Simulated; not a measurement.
# What PBE and CCSD(T) cost for C4H10OSi

C4H10OSi has 16 atoms, and is taken here as neutral and with spin multiplicity 1. A run at the CCSD(T)/def2-SVP level (138 basis functions) took 28 s, on 2 threads of an Intel Xeon Platinum 8259CL (Cascade Lake).

Neighbour distances at the start include: Si–C 1.92 Å, C–O 1.24 Å, C–C 1.51 to 1.55 Å, Si–H 1.44 to 1.55 Å. Geometry optimisations, run with an electronic-structure code.
- PBE (STO-3G, 44 functions): 43 s on 1 thread of an Arm Neoverse V1; energy −516.40630 hartree, dipole 1.70 D
- PBE0 (6-31G*, 114 functions): 36 s on 2 threads of an Intel Xeon Platinum 8488C (Sapphire Rapids); energy −522.72774 hartree, dipole 2.60 D

No cost ratio is given, since the runs differ in hardware and settings.

Another geometry was used too. Neighbour distances include: Si–C 1.94 Å, C–O 1.22 Å, C–C 1.51 to 1.54 Å, Si–H 1.50 Å. Single points, computed with an electronic-structure code. Hardware for each run: 2 threads of an Intel Xeon Platinum 8259CL (Cascade Lake).
- MP2 (def2-TZVPP, 337 functions; 10 frozen orbitals): 16 s; energy −522.22074 hartree, correlation energy −1.04770 hartree
- CCSD(T) (def2-SVP, 138 functions; 10 frozen orbitals): 28 s; energy −521.76018 hartree, correlation energy −0.95034 hartree

No cost ratio is given, since the runs differ in settings.

Another geometry was used too. Neighbour distances include: Si–C 1.94 Å, C–O 1.20 Å, C–C 1.48 to 1.53 Å, Si–H 1.46 Å. Single point, run with an electronic-structure code. Settings: def2-SVP (138 functions); no search from other starts. r²SCAN-D4 took 3.3 s on 2 threads of an Intel Xeon Platinum 8259CL (Cascade Lake). Result: energy −522.71790 hartree, HOMO–LUMO gap 4.32 eV.

The CCSD(T)/def2-SVP run was launched with `dft run input.yaml --threads 2 --pin off --max-ram 5220MiB --events-out events.jsonl --progress --plain --runs-dir runs`.

Each time is the wall time of a single run on a host shared with other jobs, which makes it rough. The program was a development build of December 2026, and later builds may differ in speed. Unless noted, its times include a search for a lower state from other starts. Results belong to these settings; their convergence is not shown here.
